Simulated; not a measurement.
# Timings for C3H8ClFOSi: PBE, CCSD(T) and more

C3H8ClFOSi (SMILES CC(C)O[SiH](F)Cl) has 15 atoms, and is taken here as neutral and with spin multiplicity 1. A run at the CCSD(T)/def2-TZVPP level (351 basis functions) took 15 s, on one NVIDIA H100 GPU and 2 threads of an AMD EPYC 7R13 (Zen 3). Every run below took under a minute.

Neighbour distances include: Si–Cl 2.04 Å, Si–F 1.59 Å, Si–O 1.61 Å, C–O 1.43 Å. Single points, run with an electronic-structure code. Each run used one NVIDIA H100 GPU and 2 threads of an AMD EPYC 7R13 (Zen 3).

| Method | Basis | Energy (hartree) | Correlation energy (hartree) | HOMO–LUMO gap (eV) | Dipole (D) | Wall time | Notes |
| --- | --- | --- | --- | --- | --- | --- | --- |
| PBE-D4 | def2-TZVPP (351 functions) | −1043.54457 | – | 7.42 | 1.79 | 6.5 s | also forces |
| r²SCAN-D4 | def2-TZVPP (351 functions) | −1044.01647 | – | 8.31 | 1.85 | 9.0 s | also forces |
| B3LYP-D4 | def2-TZVPP (351 functions) | −1044.28084 | – | 9.29 | 1.81 | 13 s | also forces |
| PBE0-D4 | def2-TZVPP (351 functions) | −1043.63296 | – | 9.85 | – | 7.5 s |  |
| ωB97X-V | def2-TZVPP (351 functions) | −1044.01607 | – | 14.25 | – | 8.0 s |  |
| B2PLYP | def2-TZVPP (351 functions) | −1043.75749 | – | – | – | 13 s | 15 frozen orbitals |
| MP2 | def2-QZVPP (665 functions) | −1042.78485 | −1.41845 | – | – | 13 s | 15 frozen orbitals |
| CCSD(T) | def2-TZVPP (351 functions) | −1042.75041 | −1.42048 | – | – | 15 s | 15 frozen orbitals |

No ratio to PBE-D4/def2-TZVPP is drawn for the higher levels, because of different settings or a GPU on a shared host.

The CCSD(T)/def2-TZVPP run was launched with `dft run in.yaml --threads 2 --pin off --events-out ev --progress --plain --max-ram 32768MiB --backend cuda --devices 0, --max-vram 18GiB`.

Times are wall-clock times, each measured once on a host shared with other jobs, which makes it rough. Other jobs may have used the GPU too. The times of the program are those of a development build of December 2026. Unless noted, its times include a search for a lower state from other starts. The results hold for the settings shown, and need not be converged.
